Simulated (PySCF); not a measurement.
# The cost of calculations on C6H10NP

C6H10NP (SMILES CCc1pccn1C) has 18 atoms, and is taken here as neutral and with spin multiplicity 1. An NMR calculation at the PBE0/pcSseg-1 level (193 basis functions) finished in 30 s in PySCF, on 1 thread of an Arm Neoverse V1. Every run below took under a minute.

Neighbour distances: C–P 1.73 to 1.76 Å, C–N 1.36 to 1.44 Å, C–C 1.36 to 1.53 Å, C–H 1.07 to 1.09 Å. NMR calculations, run with PySCF 2.14.0 (with in-house routines). Settings: density fitting. Each run used 1 thread of an Arm Neoverse V1.
- B97-D (def2-SVPD, 244 functions; continuum solvent, chloroform; also field gradients and a triplet excitation): 41 s; mean C shielding 108.4 ppm, mean H shielding 28.34 ppm, HOMO–LUMO gap 4.15 eV
- OPBE (6-31G*, 136 functions; also field gradients and a triplet excitation): 37 s; mean C shielding 117.4 ppm, mean H shielding 28.88 ppm, HOMO–LUMO gap 4.27 eV
- PBE0 (pcSseg-1, 193 functions): 30 s; mean C shielding 97.8 ppm, mean H shielding 28.17 ppm, HOMO–LUMO gap 5.97 eV

No ratio to B97-D/def2-SVPD is drawn for PBE0/pcSseg-1, since the runs differ in settings.

Each time is the wall time of a single run on a shared host, where other jobs can slow it. The results hold for the settings shown, and need not be converged.
